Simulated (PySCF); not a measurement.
# GaPH3Cl at 2 levels of theory: results, times and hardware

GaPH3Cl (SMILES P.[Cl][Ga]) has 6 atoms, and is taken here as neutral and with spin multiplicity 1. An NMR calculation at the PBE0/pcSseg-2 level (191 basis functions) finished in 21 s in PySCF, on 1 thread of an Arm Neoverse V1. Every run below took under a minute.

Neighbour distances: Ga–Cl 2.23 Å, P–H 1.42 Å. No bond of normal length joins GaCl and PH3, which come within 3.15 Å. TDDFT calculation with polarisability, computed with PySCF 2.14.0 (with in-house routines). Settings: def2-TZVPD (170 functions); density fitting. CAM-B3LYP (6 singlets and 2 triplets) took 16 s on 1 thread of an Arm Neoverse V1. Result: lowest singlet excitation 4.76 eV, HOMO–LUMO gap 7.76 eV.

The geometry is the same as above. NMR calculation with field gradients, run with PySCF 2.14.0 (with in-house routines). Settings: pcSseg-2 (191 functions); density fitting. PBE0 took 21 s on 1 thread of an Arm Neoverse V1. Result: mean H shielding 29.02 ppm, HOMO–LUMO gap 5.58 eV.

Each time is the wall time of a single run on a shared host, where other jobs can slow it. Results belong to these settings; their convergence is not shown here.
